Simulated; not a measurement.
# C4H9AlSi: results and run times by method

C4H9AlSi (SMILES C#[C][Al]([CH3])[CH2][SiH3]) has 15 atoms, and is taken here as neutral and with spin multiplicity 1. A run at the CCSD(T)/def2-SVP level (137 basis functions) finished in 10 s, on 2 threads of an Intel Xeon 6975P-C (Granite Rapids). Every run below took under a minute.

Neighbour distances include: Si–C 1.89 Å, Al–C 1.93 to 1.96 Å, C–C 1.23 Å, Si–H 1.51 Å. Single points, computed with an electronic-structure code. Each run used 2 threads of an Intel Xeon 6975P-C (Granite Rapids).
- MP2 (def2-TZVPP, 334 functions; 14 frozen orbitals): 8.7 s; energy −688.46639 hartree, correlation energy −0.85905 hartree
- CCSD(T) (def2-SVP, 137 functions; 14 frozen orbitals): 10 s; energy −688.04370 hartree, correlation energy −0.79723 hartree

No ratio is drawn from the two times, since the runs differ in settings.

Another geometry was used too. Neighbour distances include: Si–C 1.90 Å, Al–C 1.95 to 2.00 Å, C–C 1.21 Å, Si–H 1.47 Å. Single point, run with an electronic-structure code. Settings: def2-SVP (137 functions); no search from other starts. r²SCAN-D4 took 1.5 s on 2 threads of an Intel Xeon 6975P-C (Granite Rapids). Result: energy −689.27870 hartree, HOMO–LUMO gap 4.81 eV.

The CCSD(T)/def2-SVP run was launched with `dft run input.yaml --threads 2 --pin off --max-ram 5220MiB --events-out events.jsonl --progress --plain --runs-dir runs`.

Each time is the wall time of a single run on a host shared with other jobs, which makes it rough. The times of the program are those of a development build of December 2026. Unless noted, its times include a search for a lower state from other starts. Results belong to these settings; their convergence is not shown here.
